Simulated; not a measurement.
# What r²SCAN and CCSD(T) cost for C6H8BCl

C6H8BCl (SMILES C=C1C=C(Cl)CBC1) has 16 atoms, and is taken here as neutral and with spin multiplicity 1. A run at the CCSD(T)/def2-SVP level (156 basis functions) needed 48 s, on 4 threads of an Arm Neoverse V1. Every run below took under a minute.

Neighbour distances include: C–Cl 1.76 Å, C–C 1.35 to 1.52 Å, B–C 1.56 to 1.57 Å, C–H 1.09 to 1.12 Å. Single points, computed with an electronic-structure code. Each one ran with 4 threads of an Arm Neoverse V1.

| Method | Basis | Energy (hartree) | Correlation energy (hartree) | Wall time | Notes |
| --- | --- | --- | --- | --- | --- |
| MP2 | def2-TZVPP (371 functions) | −717.37495 | −1.25401 | 14 s | 12 frozen orbitals |
| CCSD(T) | def2-SVP (156 functions) | −716.81138 | −1.12637 | 48 s | 12 frozen orbitals |

No cost ratio is given, since the runs differ in settings.

Another geometry was used too. Neighbour distances include: C–Cl 1.74 Å, C–C 1.33 to 1.51 Å, B–C 1.57 Å, C–H 1.08 to 1.10 Å. Single point, computed with an electronic-structure code. Settings: def2-SVP (156 functions); no search from other starts. r²SCAN-D4 took 2.6 s on 4 threads of an Arm Neoverse V1. Result: energy −717.95084 hartree.

The CCSD(T)/def2-SVP run was launched with `dft run input.yaml --threads 4 --pin off --max-ram 7830MiB --events-out events.jsonl --progress --plain --runs-dir runs`.

Times are wall-clock times, each measured once on a shared host, where other jobs can slow it. The program was a development build of December 2026, and later builds may differ in speed. Unless noted, its times include a search for a lower state from other starts. The results hold for the settings shown, and need not be converged.
